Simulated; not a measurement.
# B4N4 at 6 levels of theory: results, times and hardware

B4N4 has 8 atoms, and is taken here as neutral and with spin multiplicity 1. A run at the CCSD(T)/def2-TZVPP level (248 basis functions) finished in 6.6 min, on 4 threads of an Arm Neoverse V2, building on an earlier run. Every run below took under ten minutes.

Neighbour distances: B–N 1.29 to 1.47 Å, B–B 1.68 to 1.88 Å. Single points, computed with an electronic-structure code. Settings: no search from other starts; started from an earlier run. Each one ran with 4 threads of an Arm Neoverse V2.

| Method | Basis | Energy (hartree) | Correlation energy (hartree) | HOMO–LUMO gap (eV) | Dipole (D) | Wall time | Notes |
| --- | --- | --- | --- | --- | --- | --- | --- |
| BLYP-D4 | def2-TZVP (248 functions) | −318.45064 | – | 2.55 | – | 1.9 s |  |
| PBE-D4 | def2-TZVP (248 functions) | −318.12093 | – | 2.56 | 2.79 | 2.1 s | also forces |
| r²SCAN-D4 | def2-TZVP (248 functions) | −318.32863 | – | 2.97 | – | 3.5 s |  |
| HF | def2-TZVP (248 functions) | −316.60452 | – | 11.01 | – | 1.4 s |  |
| PBE0-D4 | def2-TZVP (248 functions) | −318.11934 | – | 4.71 | – | 2.5 s |  |
| CCSD(T) | def2-TZVPP (248 functions) | −317.81172 | −1.20719 | – | – | 6.6 min | 8 frozen orbitals |

No ratio to PBE-D4/def2-TZVP is drawn for r²SCAN-D4/def2-TZVP, PBE0-D4/def2-TZVP or CCSD(T)/def2-TZVPP, since the runs differ in settings.

The CCSD(T)/def2-TZVPP run was launched with `dft run in.yaml --threads 4 --pin off --events-out ev --progress --plain --max-ram 4787MiB`.

Times are wall-clock times, each measured once on a host shared with other jobs, which makes it rough. The times of the program are those of a development build of December 2026. The results hold for the settings shown, and need not be converged.
